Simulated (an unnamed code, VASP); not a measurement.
# Timings for ScGa: PBE and r²SCAN

The system is a crystal of composition ScGa. A relaxation of cell and atoms at the r²SCAN level (2 atoms, 6×6×6 k mesh) needed 2.3 min in VASP, with 1 MPI rank on an Intel Xeon Platinum 8481C (Sapphire Rapids).

Starting cell: 2 atoms, space group Fm-3m, edges of 3.817 Å, angles of 60°, 19.67 Å³ per atom. Relaxation of cell and atoms, computed with VASP 6.6.1. Settings: plane waves to 550 eV with PAW (Ga_d, Sc_sv); a 6×6×6 k mesh; no spin polarisation. r²SCAN took 2.3 min with 1 MPI rank on an Intel Xeon Platinum 8481C (Sapphire Rapids). Result: relaxed volume 21.62 Å³/atom, no gap.

The time of r²SCAN includes a first relaxation with PBE, which took 36 s.

Starting cell: 2 atoms, space group Fm-3m, edges of 3.613 Å, angles of 60°, 16.67 Å³ per atom. Relaxation of cell and atoms, run with the unnamed code. Settings: plane waves to 420 eV with PAW; a 6×6×6 k mesh; no spin polarisation. PBE result: relaxed volume 21.85 Å³/atom, no gap.

Each step of the r²SCAN run was launched with `mpirun -np 1 vasp_std > vasp.out`.

Each time is the wall time of a single run on a host shared with other jobs, which makes it rough. The unnamed code was a development build of December 2026. Results belong to these settings; their convergence is not shown here.
